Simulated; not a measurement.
# The cost of calculations on CHAgOS

CHAgOS has 5 atoms, and is taken here as neutral and with spin multiplicity 1. A run at the CCSD(T)/def2-TZVPP level (174 basis functions) needed 56 s, on 4 threads of an Arm Neoverse V2, building on an earlier run. Every run below took under a minute.

Neighbour distances: Ag–S 2.32 Å, Ag–C 2.04 Å, C–O 1.12 Å, S–H 1.35 Å. Single points, run with an electronic-structure code. Settings: no search from other starts. Each one ran with 4 threads of an Arm Neoverse V2.

| Method | Basis | Energy (hartree) | Correlation energy (hartree) | HOMO–LUMO gap (eV) | Wall time | Notes |
| --- | --- | --- | --- | --- | --- | --- |
| BLYP-D4 | def2-TZVP (145 functions) | −659.17487 | – | 1.92 | 0.85 s | core potential; started from an earlier run |
| PBE-D4 | def2-TZVP (145 functions) | −658.93747 | – | 1.95 | 0.75 s | core potential; started from an earlier run |
| B97M-V | def2-TZVP (145 functions) | −659.07897 | – | 2.33 | 3.5 s | core potential; started from an earlier run |
| r²SCAN-D4 | def2-TZVP (145 functions) | −659.17926 | – | 2.26 | 2.2 s | core potential; started from an earlier run |
| HF | STO-3G (47 functions) | −5651.58919 | – | 10.06 | 0.20 s |  |
| B3LYP-D4 | def2-TZVP (145 functions) | −659.28797 | – | 3.34 | 1.9 s | core potential; started from an earlier run |
| HSE06-D4 | def2-TZVP (145 functions) | −658.92552 | – | 3.00 | 1.4 s | core potential; started from an earlier run |
| r²SCAN0-D4 | def2-TZVP (145 functions) | −659.10829 | – | 3.99 | 2.9 s | core potential; started from an earlier run |
| B2PLYP | def2-TZVP (145 functions) | −658.86254 | – | – | 2.8 s | 7 frozen orbitals; core potential; started from an earlier run |
| MP2 | def2-TZVP (145 functions) | −658.09449 | −1.04305 | – | 1.5 s | 7 frozen orbitals; core potential; started from an earlier run |
| RPA@PBE | def2-TZVP (145 functions) | −658.48685 | −1.50391 | – | 2.2 s | 7 frozen orbitals; core potential; started from an earlier run |
| CCSD(T) | def2-TZVPP (174 functions) | −658.32010 | −1.26703 | – | 56 s | 7 frozen orbitals; core potential; started from an earlier run |

No ratio to PBE-D4/def2-TZVP is drawn for the higher levels, because of different settings or a start from an earlier run.

The CCSD(T)/def2-TZVPP run was launched with `dft run in.yaml --threads 4 --pin off --events-out ev --progress --plain --max-ram 3916MiB`.

Each time is the wall time of a single run on a host shared with other jobs, which makes it rough. The times of the program are those of a development build of December 2026. Results belong to these settings; their convergence is not shown here.
